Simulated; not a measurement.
# How long does CCSD(T) take for SnNH3F?

SnNH3F (SMILES [NH2+]=[SnH][F]) has 6 atoms, and is taken here with a charge of +1 and with spin multiplicity 1. A run at the CCSD(T)/def2-TZVPP level (154 basis functions) took 25 s, on 1 thread of an Intel Xeon 6975P-C (Granite Rapids). Every run below took under a minute.

Neighbour distances: Sn–F 1.90 Å, Sn–N 1.93 Å, Sn–H 1.68 Å, N–H 1.02 Å. Single points, run with an electronic-structure code. Settings: core potential. Hardware for each run: 1 thread of an Intel Xeon 6975P-C (Granite Rapids).

| Method | Basis | Energy (hartree) | Correlation energy (hartree) | HOMO–LUMO gap (eV) | Wall time | Notes |
| --- | --- | --- | --- | --- | --- | --- |
| PBE0 | def2-TZVPD (160 functions) | −370.34074 | – | 6.16 | 3.3 s | also forces |
| CCSD(T) | def2-TZVPP (154 functions) | −369.59974 | −0.79845 | – | 25 s | 6 frozen orbitals |

No cost ratio is given, since the runs differ in settings.

Another geometry was used too. Neighbour distances: Sn–F 1.92 Å, Sn–N 2.01 Å, Sn–H 1.75 Å, N–H 1.03 to 1.04 Å. Single point, run with an electronic-structure code. Settings: def2-SVP (69 functions); no search from other starts; core potential. r²SCAN-D4 took 0.88 s on 1 thread of an Intel Xeon 6975P-C (Granite Rapids). Result: energy −370.28177 hartree, HOMO–LUMO gap 3.96 eV.

The CCSD(T)/def2-TZVPP run was launched with `dft run input.yaml --threads 1 --pin off --max-ram 2610MiB --events-out events.jsonl --progress --plain --runs-dir runs`.

Each time is the wall time of a single run on a host shared with other jobs, which makes it rough. The program was a development build of December 2026, and later builds may differ in speed. Unless noted, its times include a search for a lower state from other starts. The results hold for the settings shown, and need not be converged.
